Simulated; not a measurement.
# LiBSiH: results and run times by method

LiBSiH (SMILES [Li]1[BH][Si]1) has 4 atoms, and is taken here as neutral and with spin multiplicity 2. A run at the CCSD(T)/def2-TZVPP level (106 basis functions) needed 21 s, on 1 thread of an AMD EPYC 7R43 (Zen 3). Every run below took under a minute.

Neighbour distances: B–Si 1.86 Å, Li–Si 2.53 Å, Li–B 2.40 Å, B–H 1.21 Å. Single points, run with an electronic-structure code. Settings: unrestricted. Hardware for each run: 1 thread of an AMD EPYC 7R43 (Zen 3).

| Method | Basis | Energy (hartree) | Correlation energy (hartree) | Dipole (D) | Wall time | Notes |
| --- | --- | --- | --- | --- | --- | --- |
| PBE0 | def2-TZVPD (106 functions) | −322.20482 | – | 5.95 | 7.2 s | also forces |
| CCSD(T) | def2-TZVPP (106 functions) | −321.84827 | −0.27605 | – | 21 s | 6 frozen orbitals |

No ratio is drawn from the two times, since the runs differ in settings. ⟨S²⟩ of the unrestricted determinant reaches 1.02, against 0.75 for a pure spin state. The T1 diagnostic reaches 0.061, so coupled cluster is less dependable here than usual.

Another geometry was used too. Neighbour distances: B–Si 1.84 Å, Li–Si 2.45 Å, Li–B 2.22 Å, B–H 1.18 Å. Single point, computed with an electronic-structure code. Settings: def2-SVP (46 functions); unrestricted; no search from other starts. r²SCAN-D4 took 2.7 s on 1 thread of an AMD EPYC 7R43 (Zen 3). Result: energy −322.19265 hartree.

The CCSD(T)/def2-TZVPP run was launched with `dft run input.yaml --threads 1 --pin off --max-ram 2610MiB --events-out events.jsonl --progress --plain --runs-dir runs`.

Times are wall-clock times, each measured once on a shared host, where other jobs can slow it. The program was a development build of December 2026, and later builds may differ in speed. Unless noted, its times include a search for a lower state from other starts. The results hold for the settings shown, and need not be converged.
